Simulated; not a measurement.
# How long does CCSD(T) take for AlBSbNH4?

AlBSbNH4 (SMILES [BH]1[NH][SbH][AlH]1) has 8 atoms, and is taken here as neutral and with spin multiplicity 1. A run at the CCSD(T)/def2-TZVPP level (210 basis functions) finished in 1.9 min, on 2 threads of an Arm Neoverse V2.

Neighbour distances include: Al–Sb 2.69 Å, Sb–N 2.10 Å, Al–B 2.13 Å, B–N 1.39 Å. Single points, computed with an electronic-structure code. Settings: core potential. Each one ran with 2 threads of an Arm Neoverse V2.

| Method | Basis | Energy (hartree) | Correlation energy (hartree) | HOMO–LUMO gap (eV) | Dipole (D) | Wall time | Notes |
| --- | --- | --- | --- | --- | --- | --- | --- |
| LDA | def2-TZVPP (210 functions) | −562.56754 | – | 2.15 | – | 1.7 s |  |
| BLYP-D4 | def2-TZVPP (210 functions) | −564.66942 | – | 2.25 | – | 3.0 s |  |
| B97M-V | def2-TZVPP (210 functions) | −564.67412 | – | 2.52 | – | 14 s |  |
| r²SCAN-D4 | def2-TZVPP (210 functions) | −564.74879 | – | 2.62 | 0.36 | 7.0 s | also forces |
| BHLYP-D4 | def2-TZVPP (210 functions) | −564.62923 | – | 5.58 | – | 3.7 s |  |
| HSE06-D4 | def2-TZVPP (210 functions) | −564.51549 | – | 3.19 | – | 4.0 s |  |
| PBE0-D4 | def2-TZVPP (210 functions) | −564.52840 | – | 3.94 | – | 3.8 s |  |
| PBE-QIDH | def2-TZVPP (210 functions) | −564.21839 | – | – | – | 8.0 s | 11 frozen orbitals |
| MP2 | def2-QZVPP (386 functions) | −563.68698 | −0.99706 | – | – | 24 s | 11 frozen orbitals |
| RPA@PBE | def2-TZVPP (210 functions) | −563.77293 | −1.14855 | – | – | 7.0 s | 11 frozen orbitals |
| CCSD(T) | def2-TZVPP (210 functions) | −563.45918 | −0.78161 | – | – | 1.9 min | 11 frozen orbitals |

On like hardware and at like settings, PBE-QIDH/def2-TZVPP took about 4.8 times as long as LDA/def2-TZVPP, RPA@PBE/def2-TZVPP about 4.2 times and CCSD(T)/def2-TZVPP about 68 times. No ratio to LDA/def2-TZVPP is drawn for r²SCAN-D4/def2-TZVPP or MP2/def2-QZVPP, since the runs differ in settings.

The CCSD(T)/def2-TZVPP run was launched with `dft run in.yaml --threads 2 --pin off --events-out ev --progress --plain --max-ram 4352MiB`.

Each time is the wall time of a single run on a shared host, where other jobs can slow it. The times of the program are those of a development build of December 2026. Unless noted, its times include a search for a lower state from other starts. The results hold for the settings shown, and need not be converged.
